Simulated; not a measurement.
# The cost of calculations on VAl2

The system is a crystal of composition VAl2. A relaxation of cell and atoms at the r²SCAN level (6 atoms, 10×10×10 k mesh) took 5.0 min, on 2 threads of a virtual AMD Turin (Zen 5).

Starting cell: 6 atoms, space group Cmmm, edges of 6.269, 6.269 and 3.946 Å, angles of 90°, 90° and 144.1°, 15.17 Å³ per atom. Relaxation of cell and atoms, computed with an electronic-structure code. Further output: populations. Settings: plane waves to 500 eV with PAW; a 10×10×10 k mesh; spin-polarised. r²SCAN took 5.0 min on 2 threads of a virtual AMD Turin (Zen 5). Result: relaxed volume 14.42 Å³/atom, no gap, net moment 0.88 μB.

Starting cell: 6 atoms, space group Cmmm, edges of 6.260, 6.260 and 3.926 Å, angles of 90°, 90° and 144.1°, 15.02 Å³ per atom. Relaxation of cell and atoms, run with an electronic-structure code. Settings: plane waves to 420 eV with PAW; a 10×10×10 k mesh; no spin polarisation. PBEsol took 37 s on 2 threads of a virtual AMD Turin (Zen 5). Result: relaxed volume 14.30 Å³/atom, no gap.

The r²SCAN run was launched with `dft run input.yaml --threads 2 --pin off --max-ram 5120MiB --backend cpu --events-out ev --progress --plain --runs-dir out`.

Each time is the wall time of a single run on a shared host, where other jobs can slow it. The program was a development build of December 2026, and later builds may differ in speed. With spin, its times can include a search for a lower state. Some runs may not have reached the lowest state. The results hold for the settings shown, and need not be converged.
